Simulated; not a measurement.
What PBE and CCSDT(Q) cost for GaBHS

GaBHS has 4 atoms, and is taken here as neutral and with spin multiplicity 2. A run at the CCSDT(Q)/cc-pVDZ level (64 basis functions) took 83 s, on 1 thread of an Arm Neoverse V1. Every run below took under five minutes.

Neighbour distances: Ga–S 2.25 Å, B–S 1.78 Å, B–H 1.20 Å. Single points, run with an electronic-structure code. Each one ran with 1 thread of an Arm Neoverse V1.

Method         Basis                   Energy (hartree)  Correlation energy (hartree)  Wall time  Notes
PBE            cc-pVDZ (64 functions)  −2347.93696       –                             7.5 s      unrestricted
revPBE         cc-pVDZ (64 functions)  −2348.22596       –                             7.0 s      unrestricted
r²SCAN         cc-pVDZ (64 functions)  −2348.38346       –                             16 s       unrestricted
HF             cc-pVDZ (64 functions)  −2346.01264       –                             3.3 s      unrestricted
B3LYP          cc-pVDZ (64 functions)  −2348.51432       –                             4.2 s      unrestricted
PBE0           cc-pVDZ (64 functions)  −2348.01394       –                             4.3 s      unrestricted
ωB97M-V        cc-pVDZ (64 functions)  −2348.30306       –                             18 s       unrestricted
B2PLYP         cc-pVDZ (64 functions)  −2347.85631       –                             5.5 s      20 frozen orbitals; unrestricted
MP2            STO-3G (33 functions)   −2319.07765       −0.12717                      12 s       20 frozen orbitals; restricted open-shell
RPA@PBE        cc-pVDZ (64 functions)  −2346.40784       −0.43201                      12 s       20 frozen orbitals; unrestricted
MRCISD+Q(9,9)  cc-pVDZ (64 functions)  −2346.28948       –                             50 s       frozen core; restricted open-shell
CCSD(T)        cc-pVDZ (64 functions)  −2346.29138       −0.27874                      13 s       20 frozen orbitals; unrestricted
CCSDT(Q)       cc-pVDZ (64 functions)  −2346.29333       −0.28068                      83 s       20 frozen orbitals; unrestricted

No ratio to PBE/cc-pVDZ is drawn for the higher levels, because of different settings or searches for a lower state. CCSDT(Q)/cc-pVDZ lies 1.95 millihartree below CCSD(T)/cc-pVDZ.

The CCSDT(Q)/cc-pVDZ run was launched with:
    dft run in.yaml --threads 1 --pin off --events-out ev --progress --plain --max-ram 2393MiB

Each time is the wall time of a single run on a host shared with other jobs, which makes it rough. The program was a development build of December 2026, and later builds may differ in speed. Unless noted, its times include a search for a lower state from other starts. Results belong to these settings; their convergence is not shown here.
